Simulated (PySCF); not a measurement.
# What KT2 and PBE0 cost for C4H8F3Se

C4H8F3Se (SMILES C[Se+](C)CC(F)(F)F) has 16 atoms, and is taken here with a charge of +1 and with spin multiplicity 1. An NMR calculation at the PBE0/pcSseg-1 level (200 basis functions) needed 42 s in PySCF, on 1 thread of an Intel Xeon Platinum 8175M (Skylake).

Neighbour distances: C–Se 1.93 to 1.96 Å, C–F 1.32 to 1.35 Å, C–C 1.52 Å, C–H 1.09 Å. NMR calculations, computed with PySCF 2.14.0 (with in-house routines). Settings: density fitting. Hardware for each run: 1 thread of an Intel Xeon Platinum 8175M (Skylake).
- KT2 (pcseg-1, 165 functions; also field gradients): 35 s; mean C shielding 133.1 ppm, mean H shielding 28.51 ppm, HOMO–LUMO gap 6.63 eV
- PBE0 (pcSseg-1, 200 functions; also field gradients): 42 s; mean C shielding 126.1 ppm, mean H shielding 28.49 ppm, HOMO–LUMO gap 8.83 eV
- ωB97X (pcSseg-1, 200 functions): 54 s; mean C shielding 130.1 ppm, mean H shielding 28.64 ppm, HOMO–LUMO gap 13.34 eV

No ratio to KT2/pcseg-1 is drawn for PBE0/pcSseg-1 or ωB97X/pcSseg-1, since the runs differ in settings.

Times are wall-clock times, each measured once on a host shared with other jobs, which makes it rough. Results belong to these settings; their convergence is not shown here.
